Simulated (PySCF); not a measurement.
SiH2OCl: results and run times by method

SiH2OCl has 5 atoms, and is taken here as neutral and with spin multiplicity 2. A run at the CCSDT/STO-3G level (25 basis functions) needed 6.6 s in PySCF, on 1 thread of an Arm Neoverse V2. Every run below took under a minute.

Neighbour distances: Si–Cl 2.04 Å, Si–O 1.65 Å, Si–H 1.48 Å. No bond of normal length joins SiHOCl and H, which come within 3.26 Å. The geometry need not be a minimum. Single points, run with PySCF 2.14.0. Settings: STO-3G (25 functions); unrestricted. Each one ran with 1 thread of an Arm Neoverse V2.

Method   Energy (hartree)  Correlation energy (hartree)  Dipole (D)  Wall time  Notes
PBE      −816.10485        –                             2.36        9.3 s
SVWN5    −813.25630        –                             2.43        4.5 s
r²SCAN   −816.49003        –                             2.40        16 s
B3LYP    −816.52820        –                             2.40        12 s
M06-2X   −816.54953        –                             2.54        16 s
PBE0     −816.21208        –                             2.46        58 s
B2PLYP   −816.14025        –                             –           12 s       11 frozen orbitals
MP2      −815.14054        −0.13045                      –           0.72 s     11 frozen orbitals
CISD     −815.16126        −0.15117                      –           1.2 s      11 frozen orbitals
CCSD(T)  −815.17741        −0.16733                      –           0.99 s     11 frozen orbitals
CCSDT    −815.17801        −0.16792                      –           6.6 s      11 frozen orbitals

At the same numerical settings on the same kind of machine, PBE0 took about 6.2 times as long as PBE, B2PLYP about 1.3 times and CCSDT about 0.71 times. A ratio under one can come from fewer iterations or a quieter host. No ratio to PBE is drawn for MP2, CISD or CCSD(T), because of a very short run. CCSDT lies 0.60 millihartree below CCSD(T).

The CCSDT run was launched with:
    OMP_NUM_THREADS=1 python calc.py

Times are wall-clock times, each measured once on a shared host, where other jobs can slow it. Results belong to these settings; their convergence is not shown here.
